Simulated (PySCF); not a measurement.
# The cost of calculations on C3H7BrSi

C3H7BrSi (SMILES Br[SiH2]C1CC1) has 12 atoms, and is taken here as neutral and with spin multiplicity 1. An NMR calculation at the B3LYP/pcSseg-1 level (151 basis functions) finished in 16 s in PySCF, on 1 thread of an Arm Neoverse V1. Every run below took under a minute.

Neighbour distances include: Si–Br 2.24 Å, Si–C 1.86 Å, C–C 1.49 to 1.51 Å, Si–H 1.49 Å. NMR calculations, run with PySCF 2.14.0 (with in-house routines). Settings: pcSseg-1 (151 functions); density fitting.

| Method | Mean C shielding (ppm) | Mean H shielding (ppm) | HOMO–LUMO gap (eV) | Wall time | Hardware |
| --- | --- | --- | --- | --- | --- |
| B97-D | 178.3 | 29.54 | 6.23 | 20 s | 1 thread, Arm Neoverse V1 |
| PBE | 178.9 | 29.26 | 6.10 | 21 s | 1 thread, Arm Neoverse V1 |
| B3LYP | 179.4 | 29.56 | 7.83 | 16 s | 1 thread, Arm Neoverse V1 |
| PBE0 | 184.6 | 29.41 | 8.29 | 13 s | 1 thread, Intel Xeon Platinum 8488C (Sapphire Rapids) |

With matching settings and hardware, B3LYP took about 0.76 times as long as PBE. A ratio under one can come from fewer iterations or a quieter host. No ratio to PBE is drawn for PBE0, since the runs differ in hardware.

Times are wall-clock times, each measured once on a shared host, where other jobs can slow it. The results hold for the settings shown, and need not be converged.
